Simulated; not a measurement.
How long does r²SCAN take for PbO2?

The system is a crystal of composition PbO2. A relaxation of the atoms at the r²SCAN level (12 atoms, 6×10×6 k mesh) took 9.5 min, on 1 thread of an Arm Neoverse V1.

Starting cell: 12 atoms, space group Pnma, edges of 5.298, 3.269 and 6.239 Å, angles of 90°, 9.00 Å³ per atom. Relaxations of the atoms, computed with an electronic-structure code. Further output: populations and field gradients. Settings: a 6×10×6 k mesh; no spin polarisation. Each one ran with 1 thread of an Arm Neoverse V1.

Method  Basis        Gap (eV)  Wall time
PBE     PAW, 420 eV  none      4.8 min
r²SCAN  PAW, 500 eV  0.38      9.5 min

No ratio is drawn from the two times, since the runs differ in settings.

The r²SCAN run was launched with:
    dft run input.yaml --threads 1 --pin off --max-ram 3072MiB --backend cpu --events-out ev --progress --plain --runs-dir out

Times are wall-clock times, each measured once on a shared host, where other jobs can slow it. The program was a development build of December 2026, and later builds may differ in speed. Gaps are read on the k mesh, which can miss the band edges. Results belong to these settings; their convergence is not shown here.
